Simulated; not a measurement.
# The cost of calculations on C2HGeO

C2HGeO (SMILES C#[C][Ge-]=[O]) has 5 atoms, and is taken here with a charge of −1 and with spin multiplicity 1. A run at the r²SCAN-D4/def2-SVPD level (109 basis functions) finished in 1.4 s, on 2 threads of an Arm Neoverse V1. Every run below took under ten seconds.

Neighbour distances: Ge–O 1.63 Å, Ge–C 2.23 Å, C–C 1.21 Å, C–H 1.07 Å. Single points, computed with an electronic-structure code. Hardware for each run: 2 threads of an Arm Neoverse V1.

| Method | Basis | Energy (hartree) | Wall time | Notes |
| --- | --- | --- | --- | --- |
| r²SCAN-D4 | def2-SVPD (109 functions) | −2228.54664 | 1.4 s | no search from other starts |
| HF | STO-3G (34 functions) | −2200.70151 | 0.14 s |  |

No cost ratio is given, since the runs differ in settings.

The r²SCAN-D4/def2-SVPD run was launched with `dft run input.yaml --threads 2 --pin off --max-ram 4350MiB --events-out events.jsonl --progress --plain --runs-dir runs`.

Each time is the wall time of a single run on a host shared with other jobs, which makes it rough. The times of the program are those of a development build of December 2026. Unless noted, its times include a search for a lower state from other starts. The results hold for the settings shown, and need not be converged.
